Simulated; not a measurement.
# TaIn2S2 at 2 levels of theory: results, times and hardware

The system is a slab of composition TaIn2S2. A run at the r²SCAN level (5 atoms, 9×9×1 k mesh) needed 16 s, on 4 threads of an Arm Neoverse V2.

Cell: 5 atoms, edges of 3.316, 3.316 and 23.830 Å, angles of 90°, 90° and 120°. Single points with forces and fields on a grid, run with an electronic-structure code. Settings: a 9×9×1 k mesh; no spin polarisation. Hardware for each run: 4 threads of an Arm Neoverse V2.

| Method | Basis | Gap (eV) | Largest force (eV/Å) | Wall time | Notes |
| --- | --- | --- | --- | --- | --- |
| PBE | PAW, 420 eV | none | 0.437 | 2.7 s |  |
| r²SCAN | PAW, 500 eV | none | 0.376 | 16 s | also DOS |

No ratio is drawn from the two times, since the runs differ in settings.

The r²SCAN run was launched with `dft run input.yaml --threads 4 --pin off --max-ram 11264MiB --backend cpu --events-out ev --progress --plain --runs-dir out`.

Times are wall-clock times, each measured once on a host shared with other jobs, which makes it rough. The program was a development build of December 2026, and later builds may differ in speed. The results hold for the settings shown, and need not be converged.
